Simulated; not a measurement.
# Timings for C4H5ClGeO2: r²SCAN, CCSD(T) and more

C4H5ClGeO2 (SMILES O=C1CC=[C]([GeH2][Cl])O1) has 13 atoms, and is taken here as neutral and with spin multiplicity 1. A run at the CCSD(T)/def2-SVP level (159 basis functions) needed 67 s, on 4 threads of an Arm Neoverse V1. Every run below took under five minutes.

Neighbour distances include: Ge–Cl 2.18 Å, Ge–C 1.94 Å, C–O 1.19 to 1.39 Å, C–C 1.34 to 1.53 Å. Single points, computed with an electronic-structure code. Each run used 4 threads of an Arm Neoverse V1.
- MP2 (def2-TZVPP, 346 functions; 20 frozen orbitals): 19 s; energy −2840.66467 hartree, correlation energy −1.52366 hartree
- CCSD(T) (def2-SVP, 159 functions; 20 frozen orbitals): 67 s; energy −2839.68260 hartree, correlation energy −1.31985 hartree

No cost ratio is given, since the runs differ in settings.

Another geometry was used too. Neighbour distances include: Ge–Cl 2.09 Å, Ge–C 1.95 Å, C–O 1.19 to 1.38 Å, C–C 1.33 to 1.52 Å. Single point, run with an electronic-structure code. Settings: def2-SVP (159 functions); no search from other starts. r²SCAN-D4 took 2.2 s on 4 threads of an Arm Neoverse V1. Result: energy −2842.28215 hartree.

The CCSD(T)/def2-SVP run was launched with `dft run input.yaml --threads 4 --pin off --max-ram 7830MiB --events-out events.jsonl --progress --plain --runs-dir runs`.

Each time is the wall time of a single run on a host shared with other jobs, which makes it rough. The program was a development build of December 2026, and later builds may differ in speed. Unless noted, its times include a search for a lower state from other starts. Results belong to these settings; their convergence is not shown here.
